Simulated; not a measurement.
# What PBE and CCSD(T) cost for CH6N2Si

CH6N2Si has 10 atoms, and is taken here as neutral and with spin multiplicity 1. A run at the CCSD(T)/def2-TZVPP level (219 basis functions) finished in 58 s, on 4 threads of an Arm Neoverse V1.

Neighbour distances: Si–N 1.69 Å, Si–C 1.69 Å, N–H 1.01 Å, C–H 1.08 Å. The geometry need not be a minimum. Single points, run with an electronic-structure code. Each one ran with 4 threads of an Arm Neoverse V1.

| Method | Basis | Energy (hartree) | Correlation energy (hartree) | HOMO–LUMO gap (eV) | Wall time | Notes |
| --- | --- | --- | --- | --- | --- | --- |
| LDA | def2-TZVPP (219 functions) | −438.36324 | – | – | 0.85 s |  |
| PBE-D4 | def2-TZVPP (219 functions) | −440.47243 | – | – | 1.4 s |  |
| B97M-V | def2-TZVPP (219 functions) | −440.71531 | – | – | 6.0 s |  |
| r²SCAN-D4 | def2-TZVPP (219 functions) | −440.69567 | – | – | 2.9 s |  |
| B3LYP-D4 | def2-TZVPP (219 functions) | −440.84436 | – | – | 1.9 s |  |
| PBE0-D4 | def2-TZVPP (219 functions) | −440.51114 | – | 5.64 | 2.0 s |  |
| ωB97M-V | def2-TZVPP (219 functions) | −440.72143 | – | – | 6.0 s |  |
| PBE-QIDH | def2-TZVPP (219 functions) | −440.39946 | – | – | 3.7 s | 8 frozen orbitals |
| MP2 | def2-QZVPP (421 functions) | −440.06377 | −0.76224 | – | 14 s | 8 frozen orbitals |
| RPA@PBE | def2-TZVPP (219 functions) | −440.40290 | −1.16193 | – | 4.5 s | 8 frozen orbitals |
| CCSD(T) | def2-TZVPP (219 functions) | −440.05792 | −0.77349 | – | 58 s | 8 frozen orbitals |

On like hardware and at like settings, PBE-QIDH/def2-TZVPP took about 2.7 times as long as PBE-D4/def2-TZVPP, RPA@PBE/def2-TZVPP about 3.2 times and CCSD(T)/def2-TZVPP about 41 times. No ratio to PBE-D4/def2-TZVPP is drawn for MP2/def2-QZVPP, since the runs differ in settings.

The CCSD(T)/def2-TZVPP run was launched with `dft run in.yaml --threads 4 --pin off --events-out ev --progress --plain --max-ram 9574MiB`.

Each time is the wall time of a single run on a host shared with other jobs, which makes it rough. The program was a development build of December 2026, and later builds may differ in speed. Unless noted, its times include a search for a lower state from other starts. The results hold for the settings shown, and need not be converged.
